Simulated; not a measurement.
# Timings for CuAl34: LDA, r²SCAN and more

The system is a supercell of composition CuAl34. A run at the r²SCAN level (35 atoms, 2×2×2 k mesh) finished in 11 s, on 8 threads of an Intel Xeon 6975P-C (Granite Rapids). Every run below took under a minute.

Cell: 35 atoms, edges of 8.568, 8.568 and 11.424 Å, angles of 60°, 16.94 Å³ per atom. Single points with forces, run with an electronic-structure code. Settings: a 2×2×2 k mesh; no spin polarisation. Each one ran with 8 threads of an Intel Xeon 6975P-C (Granite Rapids).

| Method | Basis | Gap (eV) | Largest force (eV/Å) | Wall time |
| --- | --- | --- | --- | --- |
| LDA | PAW (an earlier set), 420 eV | none | 0.111 | 3.9 s |
| PBEsol | PAW (an earlier set), 420 eV | none | 0.052 | 3.8 s |
| r²SCAN | PAW (an earlier set), 500 eV | none | 0.081 | 11 s |

No ratio to LDA is drawn for r²SCAN, since the runs differ in settings.

The r²SCAN run was launched with `dft run input.yaml --threads 8 --pin off --max-ram 19783MiB --backend cpu --events-out ev --progress --plain --runs-dir out`.

Times are wall-clock times, each measured once on a shared host, where other jobs can slow it. The times of the program are those of a development build of December 2026. The 2×2×2 mesh is coarse, and a denser one would cost more. The results hold for the settings shown, and need not be converged.
